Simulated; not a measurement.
# C5H5: results and run times by method

C5H5 has 10 atoms, and is taken here with a charge of −1 and with spin multiplicity 3, which need not be its ground state. A run at the PBE0-D4/def2-TZVPD level (230 basis functions) finished in 82 s, on 4 threads of an Intel Xeon at 2.5 GHz.

Neighbour distances: C–C 1.42 Å, C–H 1.10 Å. Single points, computed with an electronic-structure code. Settings: def2-TZVPD (230 functions); unrestricted; no search from other starts. Each run used 4 threads of an Intel Xeon at 2.5 GHz.
- PBE-D4 (started from an earlier run): 1.9 min; energy −193.23071 hartree
- r²SCAN-D4 (started from an earlier run): 70 s; energy −193.35930 hartree
- PBE0-D4: 82 s; energy −193.24366 hartree

No ratio to PBE-D4 is drawn for r²SCAN-D4 or PBE0-D4, because of different settings or a start from an earlier run. The highest filled level lies above zero in at least one run, where the extra charge is then held only by the finite basis.

The PBE0-D4 run was launched with `dft run in.yaml --threads 4 --pin off --events-out ev --progress --plain --max-ram 3916MiB`.

Times are wall-clock times, each measured once on a host shared with other jobs, which makes it rough. The times of the program are those of a development build of December 2026. The results hold for the settings shown, and need not be converged.
